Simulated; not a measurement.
# What r²SCANh and PBE0 cost for AlSi2H6OF3

AlSi2H6OF3 has 13 atoms, and is taken here with a charge of +1 and with spin multiplicity 2. A run at the PBE0/def2-SVPD level (212 basis functions) needed 55 s, on 2 threads of an Intel Xeon 6975P-C (Granite Rapids). Every run below took under five minutes.

Neighbour distances: Al–F 1.66 to 1.68 Å, Si–O 1.74 Å, Al–O 1.90 Å, Si–H 1.48 to 1.49 Å. Single point, computed with an electronic-structure code. Settings: def2-SVPD (212 functions); unrestricted. PBE0 took 55 s on 2 threads of an Intel Xeon 6975P-C (Granite Rapids). Result: energy −1198.40985 hartree.

Another geometry was used too. Neighbour distances: Al–F 1.65 to 1.66 Å, Si–O 1.71 to 1.72 Å, Al–O 1.90 Å, Si–H 1.47 to 1.49 Å. Single point with forces, computed with an electronic-structure code. Settings: def2-SVPD (212 functions); unrestricted. r²SCANh-D4 took 2.4 min on 4 threads of an Arm Neoverse V2. Result: energy −1198.88863 hartree.

The PBE0 run was launched with `dft run input.yaml --threads 2 --pin off --max-ram 6090MiB --events-out events.jsonl --progress --plain --runs-dir runs`.

Each time is the wall time of a single run on a shared host, where other jobs can slow it. The program was a development build of December 2026, and later builds may differ in speed. Unless noted, its times include a search for a lower state from other starts. The results hold for the settings shown, and need not be converged.
